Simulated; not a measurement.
# How long does CCSD(T) take for C4H7NOSi?

C4H7NOSi (SMILES Oc1c[nH]c([SiH3])c1) has 14 atoms, and is taken here as neutral and with spin multiplicity 1. A run at the CCSD(T)/def2-SVP level (137 basis functions) needed 34 s, on 2 threads of an Intel Xeon Platinum 8488C (Sapphire Rapids). Every run below took under a minute.

Neighbour distances include: Si–C 1.86 Å, C–O 1.36 Å, C–N 1.37 to 1.38 Å, C–C 1.39 to 1.42 Å. Single points, computed with an electronic-structure code. Each one ran with 2 threads of an Intel Xeon Platinum 8488C (Sapphire Rapids).

| Method | Basis | Energy (hartree) | Correlation energy (hartree) | Wall time | Notes |
| --- | --- | --- | --- | --- | --- |
| MP2 | def2-TZVPP (326 functions) | −575.09046 | −1.20620 | 14 s | 11 frozen orbitals |
| CCSD(T) | def2-SVP (137 functions) | −574.52075 | −1.06245 | 34 s | 11 frozen orbitals |

No ratio is drawn from the two times, since the runs differ in settings.

Another geometry was used too. Neighbour distances include: Si–C 1.87 Å, C–O 1.37 Å, C–N 1.36 Å, C–C 1.38 to 1.40 Å. Single point, run with an electronic-structure code. Settings: def2-SVP (137 functions); no search from other starts. r²SCAN-D4 took 2.1 s on 2 threads of an Intel Xeon Platinum 8488C (Sapphire Rapids). Result: energy −575.59807 hartree, HOMO–LUMO gap 4.61 eV.

The CCSD(T)/def2-SVP run was launched with `dft run input.yaml --threads 2 --pin off --max-ram 5220MiB --events-out events.jsonl --progress --plain --runs-dir runs`.

Each time is the wall time of a single run on a host shared with other jobs, which makes it rough. The program was a development build of December 2026, and later builds may differ in speed. Unless noted, its times include a search for a lower state from other starts. The results hold for the settings shown, and need not be converged.
